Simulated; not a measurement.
# C2H3MgSi: results and run times by method

C2H3MgSi (SMILES [CH2][CH][Si][Mg]) has 7 atoms, and is taken here as neutral and with spin multiplicity 2. A run at the r²SCAN-D4/def2-SVP level (79 basis functions) needed 6.9 s, on 1 thread of an Arm Neoverse V1. Every run below took under ten seconds.

Neighbour distances: Mg–Si 2.46 Å, Si–C 1.87 Å, C–C 1.34 Å, C–H 1.08 to 1.10 Å. Single points, run with an electronic-structure code. Settings: unrestricted. Each one ran with 1 thread of an Arm Neoverse V1.

| Method | Basis | Energy (hartree) | Wall time | Notes |
| --- | --- | --- | --- | --- |
| r²SCAN-D4 | def2-SVP (79 functions) | −567.15662 | 6.9 s | no search from other starts |
| HF | STO-3G (31 functions) | −559.10869 | 0.81 s |  |

No cost ratio is given, since the runs differ in settings. ⟨S²⟩ of the unrestricted determinant reaches 1.60, against 0.75 for a pure spin state.

The r²SCAN-D4/def2-SVP run was launched with `dft run input.yaml --threads 1 --pin off --max-ram 2610MiB --events-out events.jsonl --progress --plain --runs-dir runs`.

Each time is the wall time of a single run on a shared host, where other jobs can slow it. The program was a development build of December 2026, and later builds may differ in speed. Unless noted, its times include a search for a lower state from other starts. The results hold for the settings shown, and need not be converged.
